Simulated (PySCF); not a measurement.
# Timings for C4H4FNSe: KT3, PBE0 and more

C4H4FNSe (SMILES Cc1nc[se]c1F) has 11 atoms, and is taken here as neutral and with spin multiplicity 1. An NMR calculation at the PBE0/pcSseg-1 level (163 basis functions) took 25 s in PySCF, on 1 thread of an Arm Neoverse V1. Every run below took under a minute.

Neighbour distances include: C–Se 1.87 to 1.89 Å, C–F 1.33 Å, C–N 1.27 to 1.36 Å, C–C 1.36 to 1.49 Å. NMR calculations, run with PySCF 2.14.0 (with in-house routines). Settings: density fitting.
- KT3 (def2-TZVP, 258 functions; continuum solvent, benzene): 42 s on 1 thread of an Intel Xeon Platinum 8488C (Sapphire Rapids); mean C shielding 76.8 ppm, mean H shielding 28.11 ppm, HOMO–LUMO gap 4.05 eV
- BHandHLYP (aug-pcSseg-1, 242 functions; also fields on a grid): 45 s on 1 thread of an Intel Xeon Platinum 8488C (Sapphire Rapids); mean C shielding 60.6 ppm, mean H shielding 27.77 ppm, HOMO–LUMO gap 7.78 eV
- PBE0 (pcSseg-1, 163 functions; also field gradients and fields on a grid): 25 s on 1 thread of an Arm Neoverse V1; mean C shielding 65.3 ppm, mean H shielding 27.67 ppm, HOMO–LUMO gap 5.99 eV

No ratio to KT3/def2-TZVP is drawn for BHandHLYP/aug-pcSseg-1 or PBE0/pcSseg-1, since the runs differ in hardware or settings.

Times are wall-clock times, each measured once on a host shared with other jobs, which makes it rough. Results belong to these settings; their convergence is not shown here.
